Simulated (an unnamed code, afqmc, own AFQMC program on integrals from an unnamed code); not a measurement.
# AlBH2 at 13 levels of theory: results, times and hardware

AlBH2 has 4 atoms, and is taken here with a charge of +1 and with spin multiplicity 4, which need not be its ground state. A run at the CCSDT(Q)/cc-pVTZ level (92 basis functions) took 5.5 s in the unnamed code, on one NVIDIA H100 GPU and 2 threads of an AMD EPYC 7R13 (Zen 3).

Neighbour distances: Al–B 2.06 Å, B–H 1.20 Å. Single points, computed with the unnamed code.

| Method | Basis | Energy (hartree) | Correlation energy (hartree) | Wall time | Hardware | Notes |
| --- | --- | --- | --- | --- | --- | --- |
| PBE | cc-pVTZ (92 functions) | −267.81259 | – | 1.9 s | 1 × NVIDIA H100 + 2 threads, AMD EPYC 7R13 (Zen 3) | unrestricted |
| r²SCAN | cc-pVTZ (92 functions) | −267.95875 | – | 1.6 s | 1 × NVIDIA H100 + 2 threads, AMD EPYC 7R13 (Zen 3) | unrestricted; also forces |
| HF | cc-pVTZ (92 functions) | −267.34883 | – | 1.5 s | 1 thread, AMD EPYC 7R13 (Zen 3) | unrestricted |
| B3LYP | cc-pVTZ (92 functions) | −268.01787 | – | 1.5 s | 1 × NVIDIA H100 + 2 threads, AMD EPYC 7R13 (Zen 3) | unrestricted |
| HSE06 | cc-pVTZ (92 functions) | −267.83519 | – | 2.1 s | 1 × NVIDIA H100 + 2 threads, AMD EPYC 7R13 (Zen 3) | unrestricted |
| ωB97M-V | cc-pVTZ (92 functions) | −267.94569 | – | 2.6 s | 1 × NVIDIA H100 + 2 threads, AMD EPYC 7R13 (Zen 3) | unrestricted; also forces |
| B2PLYP | cc-pVTZ (92 functions) | −267.84435 | – | 1.7 s | 1 × NVIDIA H100 + 2 threads, AMD EPYC 7R13 (Zen 3) | 6 frozen orbitals; unrestricted |
| RPA@PBE | cc-pVTZ (92 functions) | −267.59665 | −0.27249 | 2.5 s | 1 × NVIDIA H100 + 2 threads, AMD EPYC 7R13 (Zen 3) | 6 frozen orbitals; unrestricted |
| CCSD(T) | cc-pVTZ (92 functions) | −267.48191 | −0.13307 | 4.3 s | 1 × NVIDIA H100 + 2 threads, AMD EPYC 7R13 (Zen 3) | 6 frozen orbitals; unrestricted; also forces |
| CCSD(T) | def2-QZVPPD (205 functions) | −267.49254 | −0.13833 | 16 s | 1 × NVIDIA H100 + 1 thread, AMD EPYC 7R13 (Zen 3) | 6 frozen orbitals; unrestricted |
| CCSDT(Q) | cc-pVTZ (92 functions) | −267.48319 | −0.13435 | 5.5 s | 1 × NVIDIA H100 + 2 threads, AMD EPYC 7R13 (Zen 3) | 6 frozen orbitals; unrestricted |
| CCSDTQ | 6-31G (26 functions) | −267.36496 | −0.07563 | 24 s | 1 thread, Intel Xeon at 2.8 GHz | 6 frozen orbitals; unrestricted |
| full CI | 6-31G (26 functions) | −267.36492 | – | 13 s | 1 thread, Intel Xeon at 2.8 GHz | 6 frozen orbitals; restricted open-shell |

No ratio to PBE/cc-pVTZ is drawn for the higher levels, because of different hardware or settings or searches for a lower state. CCSDT(Q)/cc-pVTZ lies 1.28 millihartree below CCSD(T)/cc-pVTZ.

The geometry is the same as above. Single point, run with afqmc (an in-house AFQMC program). Settings: aug-cc-pVDZ (68 functions); unrestricted; 7 correlated electrons; integrals made beforehand; AFQMC/HF (phaseless, with the HF trial state; statistical error 0.79 millihartree). Result: energy −267.44963 hartree.

The CCSDT(Q)/cc-pVTZ run was launched with `dft run in.yaml --threads 2 --pin off --events-out ev --progress --plain --max-ram 16896MiB --backend cuda --devices 0, --max-vram 18GiB`.

Each time is the wall time of a single run on a shared host, where other jobs can slow it. Other jobs may have used the GPU too. The unnamed code was a development build of December 2026, and later builds may differ in speed. Unless noted, its times include a search for a lower state from other starts. The results hold for the settings shown, and need not be converged.
